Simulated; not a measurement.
# How long does CCSD(T) take for C4H4ClF3?

C4H4ClF3 (SMILES FC(F)(F)C1CC1Cl) has 12 atoms, and is taken here as neutral and with spin multiplicity 1. A run at the CCSD(T)/def2-SVP level (136 basis functions) needed 20 s, on 2 threads of an Intel Xeon 6975P-C (Granite Rapids). Every run below took under a minute.

Neighbour distances: C–Cl 1.75 Å, C–F 1.33 to 1.34 Å, C–C 1.49 to 1.50 Å, C–H 1.09 Å. Single points, computed with an electronic-structure code. Each run used 2 threads of an Intel Xeon 6975P-C (Granite Rapids).

| Method | Basis | Energy (hartree) | Correlation energy (hartree) | HOMO–LUMO gap (eV) | Dipole (D) | Wall time | Notes |
| --- | --- | --- | --- | --- | --- | --- | --- |
| PBE0 | def2-SVPD (208 functions) | −913.48624 | – | 8.62 | 1.56 | 6.0 s | also forces |
| MP2 | def2-TZVPP (315 functions) | −913.38328 | −1.58048 | – | – | 8.7 s | 12 frozen orbitals |
| CCSD(T) | def2-SVP (136 functions) | −912.39832 | −1.29783 | – | – | 20 s | 12 frozen orbitals |

No ratio to PBE0/def2-SVPD is drawn for MP2/def2-TZVPP or CCSD(T)/def2-SVP, since the runs differ in settings.

Another geometry was used too. Neighbour distances: C–Cl 1.76 Å, C–F 1.34 to 1.35 Å, C–C 1.49 to 1.51 Å, C–H 1.08 Å. Single point, run with an electronic-structure code. Settings: def2-SVP (136 functions); no search from other starts. r²SCAN-D4 took 1.8 s on 2 threads of an Intel Xeon 6975P-C (Granite Rapids). Result: energy −913.81371 hartree, HOMO–LUMO gap 7.14 eV.

The CCSD(T)/def2-SVP run was launched with `dft run input.yaml --threads 2 --pin off --max-ram 5220MiB --events-out events.jsonl --progress --plain --runs-dir runs`.

Times are wall-clock times, each measured once on a host shared with other jobs, which makes it rough. The program was a development build of December 2026, and later builds may differ in speed. Unless noted, its times include a search for a lower state from other starts. The results hold for the settings shown, and need not be converged.
